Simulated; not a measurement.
# The cost of calculations on Na3Sn

Na3Sn has 4 atoms, and is taken here with a charge of −1 and with spin multiplicity 1. A run at the CCSD(T)/def2-TZVPPD level (161 basis functions) finished in 50 s, on 4 threads of an Arm Neoverse V2, building on an earlier run. Every run below took under a minute.

Neighbour distances: Na–Sn 2.97 Å, Na–Na 3.79 Å. Single points, computed with an electronic-structure code. Each run used 4 threads of an Arm Neoverse V2.

| Method | Basis | Energy (hartree) | Correlation energy (hartree) | HOMO–LUMO gap (eV) | Wall time | Notes |
| --- | --- | --- | --- | --- | --- | --- |
| LDA | def2-TZVPD (161 functions) | −698.39408 | – | 0.82 | 0.80 s | no search from other starts; core potential; started from an earlier run |
| BLYP-D4 | def2-TZVPD (161 functions) | −701.20878 | – | 0.79 | 1.6 s | no search from other starts; core potential; started from an earlier run |
| r²SCAN-D4 | def2-TZVPD (161 functions) | −701.23199 | – | 0.86 | 3.0 s | no search from other starts; core potential; started from an earlier run |
| HF | STO-3G (54 functions) | −6442.15853 | – | 8.56 | 0.20 s | no search from other starts |
| B3LYP-D4 | def2-TZVPD (161 functions) | −701.36785 | – | 1.46 | 2.1 s | no search from other starts; core potential; started from an earlier run |
| PBE0-D4 | def2-TZVPD (161 functions) | −700.95026 | – | 1.66 | 2.1 s | no search from other starts; core potential; started from an earlier run |
| ωB97M-V | def2-TZVPD (161 functions) | −701.13567 | – | 3.53 | 8.0 s | no search from other starts; core potential; started from an earlier run |
| B2PLYP | def2-mTZVP (78 functions) | −700.68645 | – | – | 2.8 s | 7 frozen orbitals; core potential; also forces |
| MP2 | def2-TZVPD (161 functions) | −699.81681 | −0.88423 | – | 2.2 s | 7 frozen orbitals; no search from other starts; core potential; started from an earlier run |
| RPA@PBE | def2-TZVPD (161 functions) | −700.18231 | −1.27907 | – | 3.4 s | 7 frozen orbitals; no search from other starts; core potential; started from an earlier run |
| CCSD(T) | def2-TZVPPD (161 functions) | −699.84762 | −0.91504 | – | 50 s | 7 frozen orbitals; no search from other starts; core potential; started from an earlier run |

No ratio to LDA/def2-TZVPD is drawn for the higher levels, because of different settings or a start from an earlier run. The highest filled level lies above zero in at least one run, where the extra charge is then held only by the finite basis.

The CCSD(T)/def2-TZVPPD run was launched with `dft run in.yaml --threads 4 --pin off --events-out ev --progress --plain --max-ram 3916MiB`.

Each time is the wall time of a single run on a shared host, where other jobs can slow it. The program was a development build of December 2026, and later builds may differ in speed. Unless noted, its times include a search for a lower state from other starts. Results belong to these settings; their convergence is not shown here.
